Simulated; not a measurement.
# What HF and r²SCAN cost for CH7BGaGeLi

CH7BGaGeLi has 12 atoms, and is taken here as neutral and with spin multiplicity 1. A run at the r²SCAN-D4/def2-SVP level (136 basis functions) took 9.6 s, on 2 threads of an AMD EPYC (Zen 3). Every run below took under a minute.

Neighbour distances include: Ge–C 1.94 Å, Ga–C 2.25 Å, Li–Ge 2.65 Å, Li–Ga 2.74 Å. Single points, computed with an electronic-structure code. Hardware for each run: 2 threads of an AMD EPYC (Zen 3).

| Method | Basis | Energy (hartree) | Wall time | Notes |
| --- | --- | --- | --- | --- |
| r²SCAN-D4 | def2-SVP (136 functions) | −4075.83717 | 9.6 s | no search from other starts |
| HF | STO-3G (58 functions) | −4025.72688 | 10 s |  |

No ratio is drawn from the two times, since the runs differ in settings.

The r²SCAN-D4/def2-SVP run was launched with `dft run input.yaml --threads 2 --pin off --max-ram 4350MiB --events-out events.jsonl --progress --plain --runs-dir runs`.

Each time is the wall time of a single run on a shared host, where other jobs can slow it. The times of the program are those of a development build of December 2026. Unless noted, its times include a search for a lower state from other starts. Results belong to these settings; their convergence is not shown here.
